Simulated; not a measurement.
# The cost of calculations on GeOCl

GeOCl has 3 atoms, and is taken here as neutral and with spin multiplicity 4, which need not be its ground state. A run at the CCSDT(Q)/cc-pVDZ level (59 basis functions) took 89 s, on 1 thread of an Arm Neoverse V1.

Neighbour distances: Ge–Cl 2.17 Å, Ge–O 1.66 Å. Single points, computed with an electronic-structure code. Settings: cc-pVDZ (59 functions); unrestricted. Each run used 1 thread of an Arm Neoverse V1.

| Method | Energy (hartree) | Correlation energy (hartree) | Dipole (D) | Wall time | Notes |
| --- | --- | --- | --- | --- | --- |
| PBE | −2611.67778 | – | – | 10 s |  |
| revPBE | −2611.99056 | – | – | 10 s |  |
| r²SCAN | −2612.18546 | – | 0.97 | 35 s | also forces |
| HF | −2609.61824 | – | – | 4.5 s |  |
| B3LYP | −2612.31110 | – | – | 11 s |  |
| CAM-B3LYP | −2612.36140 | – | – | 10 s |  |
| PBE0 | −2611.76688 | – | 1.12 | 11 s | also forces |
| B2PLYP | −2611.63039 | – | – | 17 s | 20 frozen orbitals |
| MP2 | −2609.93961 | −0.32137 | – | 6.0 s | 20 frozen orbitals |
| RPA@PBE | −2610.12546 | −0.58264 | – | 18 s | 20 frozen orbitals |
| CCSD(T) | −2609.97794 | −0.35970 | – | 26 s | 20 frozen orbitals; also forces |
| CCSDT(Q) | −2609.98015 | −0.36189 | – | 89 s | 20 frozen orbitals |

No ratio to PBE is drawn for the higher levels, because of different settings or searches for a lower state. CCSDT(Q) lies 2.21 millihartree below CCSD(T).

The CCSDT(Q) run was launched with `dft run in.yaml --threads 1 --pin off --events-out ev --progress --plain --max-ram 2393MiB`.

Each time is the wall time of a single run on a shared host, where other jobs can slow it. The times of the program are those of a development build of December 2026. Unless noted, its times include a search for a lower state from other starts. The results hold for the settings shown, and need not be converged.
